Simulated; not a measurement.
The cost of calculations on Ga4As3N

The system is a periodic cell of composition Ga4As3N. A run at the r²SCAN level (64 atoms, 1×1×1 shifted k mesh) needed 7.6 s, on one NVIDIA H100 GPU and 4 threads of an AMD EPYC 7R13 (Zen 3).

Cell: 64 atoms, space group P1, edges of 10.729 Å, angles of 90°, 19.30 Å³ per atom. Single point with forces, populations, fields on a grid and analysis of states, run with an electronic-structure code. Settings: plane waves to 500 eV with PAW; a 1×1×1 shifted k mesh; no spin polarisation; symmetry off. r²SCAN took 7.6 s on one NVIDIA H100 GPU and 4 threads of an AMD EPYC 7R13 (Zen 3). Result: gap 0.61 eV, largest force 0.143 eV/Å.

Starting cell: 64 atoms, space group P1, edges of 10.739 Å, angles of 90°, 19.35 Å³ per atom. Relaxation of the atoms and part of the cell, run with an electronic-structure code. Further output: populations. Settings: plane waves to 420 eV with PAW; a 1×1×1 shifted k mesh; no spin polarisation; symmetry off. PBEsol took 14 s on one NVIDIA H100 GPU and 4 threads of an AMD EPYC 7R13 (Zen 3). Result: relaxed volume 19.30 Å³/atom, gap 0.33 eV.

The r²SCAN run was launched with:
    dft run in.yaml --threads 4 --pin off --max-ram 42750MiB --runs-dir r --events-out ev --progress --plain --backend cuda --devices 0, --max-vram 37GiB

Each time is the wall time of a single run on a shared host, where other jobs can slow it. Other jobs may have used the GPU too. The program was a development build of December 2026, and later builds may differ in speed. Gaps are read on the k mesh, which can miss the band edges. The results hold for the settings shown, and need not be converged.
